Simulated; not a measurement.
# C6H12 at 10 levels of theory: results, times and hardware

C6H12 (SMILES C=CCC(C)C) has 18 atoms, and is taken here as neutral and with spin multiplicity 1. A run at the CCSD(T)/def2-TZVPP level (354 basis functions) finished in 12 s, on one NVIDIA H100 GPU and 2 threads of an AMD EPYC 7R13 (Zen 3). Every run below took under a minute.

Neighbour distances: C–C 1.33 to 1.54 Å, C–H 1.08 to 1.10 Å. Single points, run with an electronic-structure code. Each one ran with one NVIDIA H100 GPU and 2 threads of an AMD EPYC 7R13 (Zen 3).

| Method | Basis | Energy (hartree) | Correlation energy (hartree) | HOMO–LUMO gap (eV) | Dipole (D) | Wall time | Notes |
| --- | --- | --- | --- | --- | --- | --- | --- |
| PBE-D4 | def2-TZVPP (354 functions) | −235.60305 | – | 5.51 | 0.46 | 2.6 s | also forces |
| r²SCAN-D4 | def2-TZVPP (354 functions) | −235.78195 | – | 5.95 | 0.47 | 3.7 s | also forces |
| B3LYP-D4 | def2-TZVPP (354 functions) | −235.96641 | – | 7.18 | 0.44 | 6.0 s | also forces |
| PBE0-D4 | def2-TZVPP (354 functions) | −235.64551 | – | 7.65 | – | 3.7 s |  |
| ωB97X-V | def2-TZVPP (354 functions) | −235.86594 | – | 12.18 | – | 6.5 s |  |
| B2PLYP | def2-TZVPP (354 functions) | −235.70090 | – | – | – | 4.8 s | 6 frozen orbitals |
| MP2 | def2-QZVPP (702 functions) | −235.37284 | −1.09871 | – | – | 6.5 s | 6 frozen orbitals |
| CCSD(T) | def2-TZVPP (354 functions) | −235.40640 | −1.14320 | – | – | 12 s | 6 frozen orbitals |

No ratio to PBE-D4/def2-TZVPP is drawn for the higher levels, because of different settings or a GPU on a shared host.

Neighbour distances: C–C 1.33 to 1.54 Å, C–H 1.08 to 1.10 Å. Single points, run with an electronic-structure code. Each one ran with 1 thread of an Arm Neoverse V2.

| Method | Basis | Energy (hartree) | Correlation energy (hartree) | Wall time | Notes |
| --- | --- | --- | --- | --- | --- |
| PBE | cc-pVDZ (144 functions) | −235.62956 | – | 5.1 s |  |
| RPA@PBE | def2-SVP (144 functions) | −235.39294 | −1.42433 | 8.1 s | 6 frozen orbitals; no search from other starts |

No ratio is drawn from the two times, since the runs differ in settings.

The CCSD(T)/def2-TZVPP run was launched with `dft run in.yaml --threads 2 --pin off --events-out ev --progress --plain --max-ram 22528MiB --backend cuda --devices 0, --max-vram 18GiB`.

Each time is the wall time of a single run on a host shared with other jobs, which makes it rough. Other jobs may have used the GPU too. The program was a development build of December 2026, and later builds may differ in speed. Unless noted, its times include a search for a lower state from other starts. The results hold for the settings shown, and need not be converged.
